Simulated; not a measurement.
# Timings for C2H6O2Si: PBE, CCSD(T) and more

C2H6O2Si (SMILES O=CC[SiH2]O) has 11 atoms, and is taken here as neutral and with spin multiplicity 1. A run at the CCSD(T)/def2-TZVPP level (250 basis functions) finished in 2.2 min, on 4 threads of an Arm Neoverse V2. Every run below took under five minutes.

Neighbour distances include: Si–O 1.64 Å, Si–C 1.90 Å, C–O 1.21 Å, C–C 1.48 Å. Single points, run with an electronic-structure code. Each one ran with 4 threads of an Arm Neoverse V2.

| Method | Basis | Energy (hartree) | Correlation energy (hartree) | HOMO–LUMO gap (eV) | Dipole (D) | Wall time | Notes |
| --- | --- | --- | --- | --- | --- | --- | --- |
| PBE-D4 | def2-TZVPP (250 functions) | −519.50228 | – | 3.90 | 2.63 | 2.1 s | also forces |
| r²SCAN-D4 | def2-TZVPP (250 functions) | −519.76670 | – | 4.45 | 2.75 | 4.1 s | also forces |
| B3LYP-D4 | def2-TZVPP (250 functions) | −519.95208 | – | 6.10 | 2.85 | 3.9 s | also forces |
| PBE0-D4 | def2-TZVPP (250 functions) | −519.53780 | – | 6.60 | – | 2.4 s |  |
| ωB97X-V | def2-TZVPP (250 functions) | −519.79296 | – | 11.40 | – | 6.5 s |  |
| B2PLYP | def2-TZVPP (250 functions) | −519.62435 | – | – | – | 4.8 s | 9 frozen orbitals |
| MP2 | def2-QZVPP (478 functions) | −519.05638 | −0.99240 | – | – | 19 s | 9 frozen orbitals |
| CCSD(T) | def2-TZVPP (250 functions) | −519.03828 | −0.99430 | – | – | 2.2 min | 9 frozen orbitals |

On like hardware and at like settings, r²SCAN-D4/def2-TZVPP took about 1.9 times as long as PBE-D4/def2-TZVPP, and B3LYP-D4/def2-TZVPP about 1.8 times. No ratio to PBE-D4/def2-TZVPP is drawn for the other higher levels, since the runs differ in settings.

The CCSD(T)/def2-TZVPP run was launched with `dft run in.yaml --threads 4 --pin off --events-out ev --progress --plain --max-ram 10444MiB`.

Each time is the wall time of a single run on a host shared with other jobs, which makes it rough. The program was a development build of December 2026, and later builds may differ in speed. Unless noted, its times include a search for a lower state from other starts. Results belong to these settings; their convergence is not shown here.
